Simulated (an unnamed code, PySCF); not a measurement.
# C6H12: results and run times by method

C6H12 has 18 atoms, and is taken here with a charge of +1 and with spin multiplicity 2. A run at the CCSD(T)/def2-TZVPP level (354 basis functions) took 82 s in the unnamed code, on one NVIDIA H100 GPU and 2 threads of an AMD EPYC 7R13 (Zen 3).

Neighbour distances: C–C 1.33 to 1.53 Å, C–H 1.09 to 1.10 Å. Single points, computed with the unnamed code. Settings: unrestricted. Each run used one NVIDIA H100 GPU and 2 threads of an AMD EPYC 7R13 (Zen 3).

| Method | Basis | Energy (hartree) | Correlation energy (hartree) | Wall time | Notes |
| --- | --- | --- | --- | --- | --- |
| PBE-D4 | def2-TZVPP (354 functions) | −235.28066 | – | 14 s |  |
| r²SCAN-D4 | def2-TZVPP (354 functions) | −235.46062 | – | 11 s |  |
| B3LYP-D4 | def2-TZVPP (354 functions) | −235.63786 | – | 6.0 s |  |
| PBE0-D4 | def2-TZVPP (354 functions) | −235.31972 | – | 6.5 s |  |
| ωB97M-V | def2-TZVPP (354 functions) | −235.46379 | – | 7.0 s |  |
| B2PLYP | def2-TZVPP (354 functions) | −235.37084 | – | 6.0 s | 6 frozen orbitals |
| MP2 | def2-QZVPP (702 functions) | −235.02592 | −1.03384 | 8.5 s | 6 frozen orbitals |
| CCSD(T) | def2-TZVPP (354 functions) | −235.06709 | −1.08614 | 82 s | 6 frozen orbitals |

No ratio to PBE-D4/def2-TZVPP is drawn for the higher levels, because of different settings or searches for a lower state.

Another geometry was used too. Neighbour distances: C–C 1.32 to 1.53 Å, C–H 1.08 to 1.09 Å. Single points, run with PySCF 2.14.0. Settings: 6-31G* (108 functions); unrestricted. Each one ran with 1 thread of an Arm Neoverse V2.

| Method | Energy (hartree) |
| --- | --- |
| PBE | −235.17396 |
| r²SCAN | −235.35709 |
| B3LYP | −235.52148 |

The CCSD(T)/def2-TZVPP run was launched with `dft run in.yaml --threads 2 --pin off --events-out ev --progress --plain --max-ram 22528MiB --backend cuda --devices 0, --max-vram 18GiB`.

Times are wall-clock times, each measured once on a shared host, where other jobs can slow it. Other jobs may have used the GPU too. The times of the unnamed code are those of a development build of December 2026. Unless noted, its times include a search for a lower state from other starts. The results hold for the settings shown, and need not be converged.
